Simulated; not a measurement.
# RbTlBr2 at 2 levels of theory: results, times and hardware

The system is a crystal of composition RbTlBr2. A relaxation of cell and atoms at the r²SCAN+rVV10 level (8 atoms, 4×4×4 k mesh) finished in 48 s, on 2 threads of an AMD EPYC 7R13 (Zen 3).

Starting cell: 8 atoms, space group P4/mmm, edges of 6.899 Å, angles of 109.5°, 109.5° and 109.4°, 31.60 Å³ per atom. Relaxation of cell and atoms, computed with an electronic-structure code. Settings: plane waves to 500 eV with PAW; a 4×4×4 k mesh; no spin polarisation. r²SCAN+rVV10 took 48 s on 2 threads of an AMD EPYC 7R13 (Zen 3). Result: relaxed volume 32.07 Å³/atom, gap 2.38 eV.

Starting cell: 16 atoms, space group P1, edges of 13.848, 6.821 and 6.900 Å, angles of 108.6°, 110.1° and 109.2°, 31.54 Å³ per atom. Relaxation of cell and atoms, run with an electronic-structure code. Further output: fields on a grid. Settings: plane waves to 420 eV with PAW; a 4×4×4 k mesh; no spin polarisation. PBEsol took 42 s on one NVIDIA H100 GPU and 2 threads of an AMD EPYC 7R13 (Zen 3). Result: relaxed volume 32.14 Å³/atom, gap 1.96 eV.

The r²SCAN+rVV10 run was launched with `dft run input.yaml --threads 2 --pin off --max-ram 20275MiB --backend cpu --events-out ev --progress --plain --runs-dir out`.

Times are wall-clock times, each measured once on a shared host, where other jobs can slow it. Other jobs may have used the GPU too. The times of the program are those of a development build of December 2026. Gaps are read on the k mesh, which can miss the band edges. The results hold for the settings shown, and need not be converged.
